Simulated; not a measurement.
# How long does r²SCAN take for C2H3FGeLi2?

C2H3FGeLi2 has 9 atoms, and is taken here as neutral and with spin multiplicity 1. A run at the r²SCAN-D4/def2-SVP level (107 basis functions) needed 1.4 s, on 2 threads of an Intel Xeon at 2.7 GHz. Every run below took under ten seconds.

Neighbour distances include: Ge–F 2.10 Å, Ge–C 2.01 Å, Li–Ge 2.91 Å, C–C 1.21 Å. Single points, run with an electronic-structure code. Hardware for each run: 2 threads of an Intel Xeon at 2.7 GHz.
- r²SCAN-D4 (def2-SVP, 107 functions; no search from other starts): 1.4 s; energy −2269.40678 hartree
- HF (STO-3G, 46 functions): 0.45 s; energy −2240.98889 hartree

No cost ratio is given, since the runs differ in settings.

The r²SCAN-D4/def2-SVP run was launched with `dft run input.yaml --threads 2 --pin off --max-ram 4350MiB --events-out events.jsonl --progress --plain --runs-dir runs`.

Times are wall-clock times, each measured once on a shared host, where other jobs can slow it. The times of the program are those of a development build of December 2026. Unless noted, its times include a search for a lower state from other starts. The results hold for the settings shown, and need not be converged.
